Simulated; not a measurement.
# Timings for CH2ClMg: PBE, CCSD(T) and more

CH2ClMg (SMILES [CH2][Mg][Cl]) has 5 atoms, and is taken here as neutral and with spin multiplicity 2. A run at the CCSD(T)/def2-TZVPP level (133 basis functions) finished in 16 s, on 2 threads of an AMD EPYC 9R45 (Zen 5).

Neighbour distances: Mg–Cl 2.19 Å, Mg–C 2.03 Å, C–H 1.09 Å. Single points, run with an electronic-structure code. Settings: def2-TZVPP (133 functions); unrestricted. Each run used 2 threads of an AMD EPYC 9R45 (Zen 5).
- PBE-D4: 0.70 s; energy −699.25206 hartree
- r²SCAN-D4: 1.3 s; energy −699.54527 hartree
- B3LYP-D4: 0.95 s; energy −699.66753 hartree
- PBE0-D4: 0.95 s; energy −699.31674 hartree
- ωB97M-V: 2.8 s; energy −699.56495 hartree
- CCSD(T) (7 frozen orbitals): 16 s; energy −698.78540 hartree, correlation energy −0.58469 hartree

No ratio to PBE-D4 is drawn for the higher levels, because of different settings or searches for a lower state.

The CCSD(T) run was launched with `dft run in.yaml --threads 2 --pin off --events-out ev --progress --plain --max-ram 4352MiB`.

Times are wall-clock times, each measured once on a shared host, where other jobs can slow it. The times of the program are those of a development build of December 2026. Unless noted, its times include a search for a lower state from other starts. Results belong to these settings; their convergence is not shown here.
